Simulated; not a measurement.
BSiH2F at 9 levels of theory: results, times and hardware

BSiH2F (SMILES B=[SiH]F) has 5 atoms, and is taken here as neutral and with spin multiplicity 1. A run at the CCSD(T)/def2-TZVPP level (132 basis functions) needed 3.1 s, on 2 threads of an AMD EPYC 9R45 (Zen 5).

Neighbour distances: Si–F 1.60 Å, B–Si 1.85 Å, Si–H 1.48 Å, B–H 1.18 Å. Single points, run with an electronic-structure code. Settings: def2-TZVPP (132 functions). Hardware for each run: 2 threads of an AMD EPYC 9R45 (Zen 5).

Method     Energy (hartree)  Correlation energy (hartree)  HOMO–LUMO gap (eV)  Wall time  Notes
PBE-D4     −415.09034        –                             –                   0.45 s
r²SCAN-D4  −415.28931        –                             –                   0.75 s
B3LYP-D4   −415.41067        –                             –                   0.50 s
PBE0-D4    −415.12049        –                             2.71                0.50 s
ωB97M-V    −415.31546        –                             –                   1.4 s
CCSD(T)    −414.71249        −0.49814                      –                   3.1 s      7 frozen orbitals

With matching settings and hardware, CCSD(T) took about 2.1 times as long as ωB97M-V.

Another geometry was used too. Neighbour distances: Si–F 1.63 Å, B–Si 1.86 Å, Si–H 1.48 Å, B–H 1.19 Å. Single points, computed with an electronic-structure code. Settings: def2-SVP (56 functions). Each run used 1 thread of an Intel Xeon Platinum 8259CL (Cascade Lake).

Method  Energy (hartree)  Correlation energy (hartree)  Wall time  Notes
PBE     −414.82556        –                             0.92 s
HF      −413.94648        –                             0.36 s
MP2     −414.29599        −0.34951                      0.46 s     7 frozen orbitals

No ratio to PBE is drawn for MP2, because of searches for a lower state.

The CCSD(T)/def2-TZVPP run was launched with:
    dft run in.yaml --threads 2 --pin off --events-out ev --progress --plain --max-ram 4352MiB

Each time is the wall time of a single run on a host shared with other jobs, which makes it rough. The times of the program are those of a development build of December 2026. Unless noted, its times include a search for a lower state from other starts. Results belong to these settings; their convergence is not shown here.
